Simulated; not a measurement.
H3TeSO at 6 levels of theory: results, times and hardware

H3TeSO has 6 atoms, and is taken here with a charge of +1 and with spin multiplicity 1. A run at the CCSD(T)/def2-TZVPP level (165 basis functions) finished in 44 s, on 2 threads of an Arm Neoverse V2.

Neighbour distances: Te–O 1.93 Å, S–O 1.68 Å, Te–H 1.67 Å, S–H 1.35 Å. Single points, computed with an electronic-structure code. Settings: def2-TZVPP (165 functions); core potential. Each run used 2 threads of an Arm Neoverse V2.

Method     Energy (hartree)  Correlation energy (hartree)  HOMO–LUMO gap (eV)  Wall time  Notes
PBE-D4     −742.68909        –                             –                   1.5 s
r²SCAN-D4  −742.97547        –                             –                   3.0 s
B3LYP-D4   −743.05093        –                             –                   2.1 s
PBE0-D4    −742.72664        –                             3.57                2.1 s
ωB97M-V    −742.85282        –                             –                   7.5 s
CCSD(T)    −741.75343        −0.91320                      –                   44 s       10 frozen orbitals

With matching settings and hardware, r²SCAN-D4 took about 2.0 times as long as PBE-D4, ωB97M-V about 5.0 times and CCSD(T) about 29 times.

The CCSD(T) run was launched with:
    dft run in.yaml --threads 2 --pin off --events-out ev --progress --plain --max-ram 4352MiB

Times are wall-clock times, each measured once on a host shared with other jobs, which makes it rough. The program was a development build of December 2026, and later builds may differ in speed. Unless noted, its times include a search for a lower state from other starts. Results belong to these settings; their convergence is not shown here.
